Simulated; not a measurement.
# CH4FSn: results and run times by method

CH4FSn (SMILES F[CH2][SnH2+]) has 7 atoms, and is taken here with a charge of +1 and with spin multiplicity 1. A run at the CCSD(T)/def2-TZVPP level (168 basis functions) needed 65 s, on 2 threads of an Arm Neoverse V1. Every run below took under five minutes.

Neighbour distances: Sn–C 2.16 Å, C–F 1.35 Å, Sn–H 1.69 to 1.70 Å, C–H 1.10 Å. Single points, computed with an electronic-structure code. Settings: def2-TZVPP (168 functions); core potential. Each run used 2 threads of an Arm Neoverse V1.

| Method | Energy (hartree) | Correlation energy (hartree) | HOMO–LUMO gap (eV) | Wall time | Notes |
| --- | --- | --- | --- | --- | --- |
| PBE-D4 | −354.22305 | – | – | 1.8 s |  |
| r²SCAN-D4 | −354.38519 | – | – | 4.0 s |  |
| B3LYP-D4 | −354.45641 | – | – | 2.8 s |  |
| PBE0-D4 | −354.23625 | – | 5.11 | 2.7 s |  |
| ωB97M-V | −354.27075 | – | – | 8.5 s |  |
| CCSD(T) | −353.49146 | −0.76222 | – | 65 s | 6 frozen orbitals |

At the same numerical settings on the same kind of machine, r²SCAN-D4 took about 2.2 times as long as PBE-D4, ωB97M-V about 4.7 times and CCSD(T) about 36 times.

The CCSD(T) run was launched with `dft run in.yaml --threads 2 --pin off --events-out ev --progress --plain --max-ram 4352MiB`.

Times are wall-clock times, each measured once on a shared host, where other jobs can slow it. The program was a development build of December 2026, and later builds may differ in speed. Unless noted, its times include a search for a lower state from other starts. Results belong to these settings; their convergence is not shown here.
